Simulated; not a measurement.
# The cost of calculations on Au3

Au3 has 3 atoms, and is taken here as neutral and with spin multiplicity 4, which need not be its ground state. A run at the ωB97X-V/def2-mTZVP level (108 basis functions) needed 50 s, on 4 threads of an Arm Neoverse V2. Every run below took under a minute.

Neighbour distances: Au–Au 2.57 Å. Single points with forces, run with an electronic-structure code. Settings: def2-mTZVP (108 functions); unrestricted; core potential. Each run used 4 threads of an Arm Neoverse V2.

| Method | Energy (hartree) | Dipole (D) | Wall time |
| --- | --- | --- | --- |
| SVWN5 | −406.56723 | 0.13 | 12 s |
| ωB97X-V | −406.98111 | 0.58 | 50 s |

No ratio is drawn from the two times, since the runs differ in settings.

The ωB97X-V run was launched with `dft run in.yaml --threads 4 --pin off --events-out ev --progress --plain --max-ram 3916MiB`.

Each time is the wall time of a single run on a host shared with other jobs, which makes it rough. The program was a development build of December 2026, and later builds may differ in speed. Unless noted, its times include a search for a lower state from other starts. Results belong to these settings; their convergence is not shown here.
